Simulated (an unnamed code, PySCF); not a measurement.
# The cost of calculations on C5H5GaO2

C5H5GaO2 (SMILES C#[C][GaH-]1[O]C=CC=[O+]1) has 13 atoms, and is taken here as neutral and with spin multiplicity 1. A run at the CCSD(T)/def2-SVP level (155 basis functions) took 51 s in the unnamed code, on 4 threads of an Arm Neoverse V2.

Neighbour distances include: Ga–O 1.96 Å, Ga–C 1.93 Å, C–O 1.27 Å, C–C 1.22 to 1.40 Å. Single points, computed with the unnamed code. Hardware for each run: 4 threads of an Arm Neoverse V2.

| Method | Basis | Energy (hartree) | Correlation energy (hartree) | Wall time | Notes |
| --- | --- | --- | --- | --- | --- |
| MP2 | def2-TZVPP (335 functions) | −2266.80229 | −1.44998 | 11 s | 16 frozen orbitals |
| CCSD(T) | def2-SVP (155 functions) | −2265.98645 | −1.27991 | 51 s | 16 frozen orbitals |

No cost ratio is given, since the runs differ in settings.

Another geometry was used too. Neighbour distances include: Ga–O 1.95 Å, Ga–C 1.95 Å, C–O 1.26 Å, C–C 1.21 to 1.39 Å. TDDFT calculation with polarisability and fields on a grid, run with PySCF 2.14.0 (with in-house routines). Settings: def2-SVPD (224 functions); density fitting; PBE0 (6 singlets and 2 triplets). Result: lowest singlet excitation 4.32 eV, HOMO–LUMO gap 5.31 eV.

Another geometry was used too. Neighbour distances include: Ga–O 1.94 to 1.95 Å, Ga–C 1.95 Å, C–O 1.26 Å, C–C 1.21 to 1.39 Å. Single point, run with the unnamed code. Settings: def2-SVP (155 functions); no search from other starts. r²SCAN-D4 took 2.2 s on 4 threads of an Arm Neoverse V2. Result: energy −2268.12207 hartree.

The CCSD(T)/def2-SVP run was launched with `dft run input.yaml --threads 4 --pin off --max-ram 7830MiB --events-out events.jsonl --progress --plain --runs-dir runs`.

Each time is the wall time of a single run on a host shared with other jobs, which makes it rough. The times of the unnamed code are those of a development build of December 2026. Unless noted, its times include a search for a lower state from other starts. Results belong to these settings; their convergence is not shown here.
